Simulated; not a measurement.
# C2H3FGe2: results and run times by method

C2H3FGe2 has 8 atoms, and is taken here as neutral and with spin multiplicity 1. A run at the r²SCAN-D4/def2-SVP level (121 basis functions) needed 9.3 s, on 2 threads of an AMD EPYC (Zen 3). Every run below took under ten seconds.

Neighbour distances include: Ge–F 1.93 Å, Ge–C 2.01 Å, C–C 1.22 Å, Ge–H 1.63 to 1.66 Å. No bond of normal length joins C2H2Ge and GeHF, which come within 2.38 Å. Single points, run with an electronic-structure code. Hardware for each run: 2 threads of an AMD EPYC (Zen 3).
- r²SCAN-D4 (def2-SVP, 121 functions; no search from other starts): 9.3 s; energy −4331.01774 hartree
- HF (STO-3G, 54 functions): 2.7 s; energy −4277.91104 hartree

No ratio is drawn from the two times, since the runs differ in settings.

The r²SCAN-D4/def2-SVP run was launched with `dft run input.yaml --threads 2 --pin off --max-ram 4350MiB --events-out events.jsonl --progress --plain --runs-dir runs`.

Times are wall-clock times, each measured once on a host shared with other jobs, which makes it rough. The program was a development build of December 2026, and later builds may differ in speed. Unless noted, its times include a search for a lower state from other starts. The results hold for the settings shown, and need not be converged.
